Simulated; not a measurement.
# Timings for C2H6F3NOSi2: r²SCAN, CCSD(T) and more

C2H6F3NOSi2 (SMILES O=CN([SiH3])[SiH2]C(F)(F)F) has 15 atoms, and is taken here as neutral and with spin multiplicity 1. A run at the CCSD(T)/def2-SVP level (164 basis functions) took 6.0 min, on 2 threads of an AMD EPYC (Zen 3). Every run below took under ten minutes.

Neighbour distances include: Si–N 1.79 Å, Si–C 1.94 Å, C–F 1.34 to 1.35 Å, C–O 1.21 Å. Single points, computed with an electronic-structure code. Hardware for each run: 2 threads of an AMD EPYC (Zen 3).

| Method | Basis | Energy (hartree) | Correlation energy (hartree) | HOMO–LUMO gap (eV) | Dipole (D) | Wall time | Notes |
| --- | --- | --- | --- | --- | --- | --- | --- |
| PBE0 | def2-SVPD (248 functions) | −1087.06832 | – | 7.64 | 4.27 | 38 s | also forces |
| MP2 | def2-TZVPP (385 functions) | −1086.75632 | −1.73516 | – | – | 77 s | 17 frozen orbitals |
| CCSD(T) | def2-SVP (164 functions) | −1085.63418 | −1.44166 | – | – | 6.0 min | 17 frozen orbitals |

No ratio to PBE0/def2-SVPD is drawn for MP2/def2-TZVPP or CCSD(T)/def2-SVP, since the runs differ in settings.

Another geometry was used too. Neighbour distances include: Si–N 1.76 to 1.78 Å, Si–C 1.94 Å, C–F 1.34 to 1.35 Å, C–O 1.22 Å. Single point, run with an electronic-structure code. Settings: def2-SVP (164 functions); no search from other starts. r²SCAN-D4 took 12 s on 2 threads of an AMD EPYC (Zen 3). Result: energy −1087.49667 hartree, HOMO–LUMO gap 5.87 eV.

The CCSD(T)/def2-SVP run was launched with `dft run input.yaml --threads 2 --pin off --max-ram 5220MiB --events-out events.jsonl --progress --plain --runs-dir runs`.

Each time is the wall time of a single run on a host shared with other jobs, which makes it rough. The program was a development build of December 2026, and later builds may differ in speed. Unless noted, its times include a search for a lower state from other starts. Results belong to these settings; their convergence is not shown here.
